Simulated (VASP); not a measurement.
Timings for MnPt2: PBE and r²SCAN

The system is a crystal of composition MnPt2. A relaxation of cell and atoms at the r²SCAN level (6 atoms, 4×4×4 k mesh) took 36 min in VASP, with 1 MPI rank on an Intel Xeon.

Starting cell: 6 atoms, space group Fd-3m, edges of 5.084 Å, angles of 60°, 15.49 Å³ per atom. Relaxations of cell and atoms, run with VASP 6.6.1. Further output: populations. Settings: a 4×4×4 k mesh; spin-polarised.

Method  Basis                    Relaxed volume (Å³/atom)  Gap (eV)  Wall time  Hardware
PBE     PAW (Mn_pv, Pt), 500 eV  15.94                     none      8.1 min    1 MPI rank, AMD EPYC (Zen 5)
r²SCAN  PAW (Mn_pv, Pt), 550 eV  15.65                     none      36 min     1 MPI rank, Intel Xeon

No cost ratio is given, since the runs differ in hardware and settings. The time of r²SCAN includes a first relaxation with PBE, which took 14 min.

Each step of the r²SCAN run was launched with:
    mpirun -np 1 vasp_std > vasp.out

Times are wall-clock times, each measured once on a shared host, where other jobs can slow it. Some runs may not have reached the lowest state. The results hold for the settings shown, and need not be converged.
